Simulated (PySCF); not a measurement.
What ωB97X and LC-ωPBE cost for FeNF4

FeNF4 has 6 atoms, and is taken here with a charge of −2 and with spin multiplicity 2. A run at the LC-ωPBE/ma-def2-SVP level (125 basis functions) finished in 2.8 min in PySCF, on 1 thread of an Arm Neoverse V2.

Neighbour distances: Fe–F 1.79 to 1.80 Å, Fe–N 1.45 Å. Single points, run with PySCF 2.14.0 (with in-house routines). Settings: ma-def2-SVP (125 functions); unrestricted; density fitting. Each one ran with 1 thread of an Arm Neoverse V2.

Method        Energy (hartree)  Wall time
LC-ωPBE       −1716.88291       2.8 min
ωB97X-D3(BJ)  −1717.30758       2.4 min

No ratio is drawn from the two times, because of possibly different loads on the hosts. The highest filled level lies above zero in at least one run, where the extra charge is then held only by the finite basis.

Times are wall-clock times, each measured once on a shared host, where other jobs can slow it. Results belong to these settings; their convergence is not shown here.
